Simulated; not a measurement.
# HfF4 at 11 levels of theory: results, times and hardware

HfF4 has 5 atoms, and is taken here with a charge of +1 and with spin multiplicity 2. A run at the CCSD(T)/def2-SVP level (88 basis functions) needed 66 s, on 1 thread of an Arm Neoverse N1.

Neighbour distances: Hf–F 1.86 to 2.02 Å. Single points, run with an electronic-structure code. Settings: def2-SVP (88 functions); unrestricted; core potential. Hardware for each run: 1 thread of an Arm Neoverse N1.

| Method | Energy (hartree) | Correlation energy (hartree) | Wall time | Notes |
| --- | --- | --- | --- | --- |
| PBE | −446.58350 | – | 42 s |  |
| SVWN5 | −444.29154 | – | 20 s |  |
| r²SCAN | −446.78239 | – | 1.7 min |  |
| HF | −444.74872 | – | 9.6 s |  |
| B3LYP | −446.93145 | – | 11 s |  |
| PBE0-D4 | −446.52277 | – | 11 s |  |
| ωB97M-V | −446.73324 | – | 57 s |  |
| B2PLYP | −446.49430 | – | 19 s | 4 frozen orbitals |
| MP2 | −445.68362 | −0.93490 | 11 s | 4 frozen orbitals |
| RPA@PBE | −446.07641 | −1.41868 | 63 s | 4 frozen orbitals |
| CCSD(T) | −445.72395 | −0.97523 | 66 s | 4 frozen orbitals |

No ratio to PBE is drawn for the higher levels, because of different settings or searches for a lower state. MP2 gives 96 % of the correlation energy of CCSD(T).

The CCSD(T) run was launched with `dft run input.yaml --threads 1 --pin off --max-ram 3480MiB --events-out events.jsonl --progress --plain --runs-dir runs`.

Each time is the wall time of a single run on a host shared with other jobs, which makes it rough. The program was a development build of December 2026, and later builds may differ in speed. Unless noted, its times include a search for a lower state from other starts. The results hold for the settings shown, and need not be converged.
